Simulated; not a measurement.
# RbRu2As2 at 2 levels of theory: results, times and hardware

The system is a crystal of composition RbRu2As2. A relaxation of cell and atoms at the r²SCAN level (5 atoms, 14×14×14 k mesh) needed 11 min, on 1 thread of an Arm Neoverse V2.

Starting cell: 5 atoms, space group I4/mmm, edges of 7.639 Å, angles of 149.2°, 149.2° and 44.1°, 23.29 Å³ per atom. Relaxations of cell and atoms, computed with an electronic-structure code. Settings: a 14×14×14 k mesh; no spin polarisation. Each one ran with 1 thread of an Arm Neoverse V2.

| Method | Basis | Relaxed volume (Å³/atom) | Gap (eV) | Wall time |
| --- | --- | --- | --- | --- |
| PBE | PAW, 420 eV | 23.39 | none | 3.7 min |
| r²SCAN | PAW, 500 eV | 22.85 | none | 11 min |

No cost ratio is given, since the runs differ in settings.

The r²SCAN run was launched with `dft run input.yaml --threads 1 --pin off --max-ram 2560MiB --backend cpu --events-out ev --progress --plain --runs-dir out`.

Times are wall-clock times, each measured once on a shared host, where other jobs can slow it. The times of the program are those of a development build of December 2026. Results belong to these settings; their convergence is not shown here.
